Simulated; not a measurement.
GeSiNH6F: results and run times by method

GeSiNH6F (SMILES [F][GeH2][NH][SiH3]) has 10 atoms, and is taken here as neutral and with spin multiplicity 1. A run at the CCSD(T)/def2-SVP level (108 basis functions) took 12 s, on 2 threads of an Arm Neoverse V2.

Neighbour distances include: Ge–F 1.76 Å, Ge–N 1.82 Å, Si–N 1.75 Å, Ge–H 1.53 to 1.54 Å. Single points, computed with an electronic-structure code. Each run used 2 threads of an Arm Neoverse V2.

Method   Basis                       Energy (hartree)  Correlation energy (hartree)  Wall time  Notes
MP2      def2-TZVPP (236 functions)  −2522.68883       −0.84852                      6.3 s      16 frozen orbitals
CCSD(T)  def2-SVP (108 functions)    −2522.01211       −0.74038                      12 s       16 frozen orbitals

No cost ratio is given, since the runs differ in settings.

Another geometry was used too. Neighbour distances include: Ge–F 1.76 Å, Ge–N 1.80 Å, Si–N 1.74 Å, Ge–H 1.49 to 1.50 Å. Single point, computed with an electronic-structure code. Settings: def2-SVP (108 functions); no search from other starts. r²SCAN-D4 took 2.5 s on 2 threads of an Arm Neoverse V2. Result: energy −2524.17336 hartree, HOMO–LUMO gap 6.63 eV.

The CCSD(T)/def2-SVP run was launched with:
    dft run input.yaml --threads 2 --pin off --max-ram 4350MiB --events-out events.jsonl --progress --plain --runs-dir runs

Each time is the wall time of a single run on a shared host, where other jobs can slow it. The times of the program are those of a development build of December 2026. Unless noted, its times include a search for a lower state from other starts. The results hold for the settings shown, and need not be converged.
